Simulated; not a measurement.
# Timings for LaIn26P26: PBE, HSE06 and more

The system is a supercell of composition LaIn26P26. A run at the HSE06 level (53 atoms, 1×1×1 shifted k mesh) needed 37 s, on one NVIDIA H100 GPU and 2 threads of an AMD EPYC 7R13 (Zen 3).

Cell: 53 atoms, edges of 12.533 Å, angles of 60°, 26.27 Å³ per atom. Single points with forces, run with an electronic-structure code. Settings: spin-polarised; total moment held. Hardware for each run: one NVIDIA H100 GPU and 2 threads of an AMD EPYC 7R13 (Zen 3).

| Method | Basis | k mesh | Gap (eV) | Largest force (eV/Å) | Net moment (μB) | Wall time |
| --- | --- | --- | --- | --- | --- | --- |
| PBE | PAW (an earlier set), 420 eV | 2×2×2 shifted | 0.09 | 0.260 | 1.00 | 9.8 s |
| r²SCAN | PAW (an earlier set), 500 eV | 1×1×1 shifted | 0.32 | 0.151 | 1.00 | 9.2 s |
| HSE06 | PAW (an earlier set), 420 eV | 1×1×1 shifted | – | 0.181 | – | 37 s |

No ratio to PBE is drawn for r²SCAN or HSE06, since the runs differ in settings. At one k point in this cell, the results of HSE06 may be off.

Each time is the wall time of a single run on a host shared with other jobs, which makes it rough. Other jobs may have used the GPU too. The program was a development build of December 2026, and later builds may differ in speed. With spin, its times can include a search for a lower state. Gaps lie between the cell's highest filled and lowest empty level on the k mesh. The results hold for the settings shown, and need not be converged.
